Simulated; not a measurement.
# Timings for C2H3NSi: PBE, CCSD(T) and more

C2H3NSi (SMILES C#[Si]N=C) has 7 atoms, and is taken here as neutral and with spin multiplicity 1. A run at the CCSD(T)/def2-TZVPP level (177 basis functions) finished in 88 s, on 2 threads of an Intel Xeon Platinum 8175M (Skylake).

Neighbour distances: Si–N 1.72 Å, Si–C 1.64 Å, C–N 1.26 Å, C–H 1.08 to 1.10 Å. Single points, computed with an electronic-structure code. Settings: def2-TZVPP (177 functions). Hardware for each run: 2 threads of an Intel Xeon Platinum 8175M (Skylake).
- PBE-D4: 2.9 s; energy −421.85729 hartree
- r²SCAN-D4: 5.5 s; energy −422.05616 hartree
- B3LYP-D4: 4.4 s; energy −422.19109 hartree
- PBE0-D4: 3.8 s; energy −421.87379 hartree, HOMO–LUMO gap 3.65 eV
- ωB97M-V: 12 s; energy −422.08063 hartree
- CCSD(T) (8 frozen orbitals): 88 s; energy −421.43961 hartree, correlation energy −0.69674 hartree

On like hardware and at like settings, r²SCAN-D4 took about 1.9 times as long as PBE-D4, ωB97M-V about 4.0 times and CCSD(T) about 30 times.

The CCSD(T) run was launched with `dft run in.yaml --threads 2 --pin off --events-out ev --progress --plain --max-ram 4352MiB`.

Times are wall-clock times, each measured once on a shared host, where other jobs can slow it. The program was a development build of December 2026, and later builds may differ in speed. Unless noted, its times include a search for a lower state from other starts. Results belong to these settings; their convergence is not shown here.
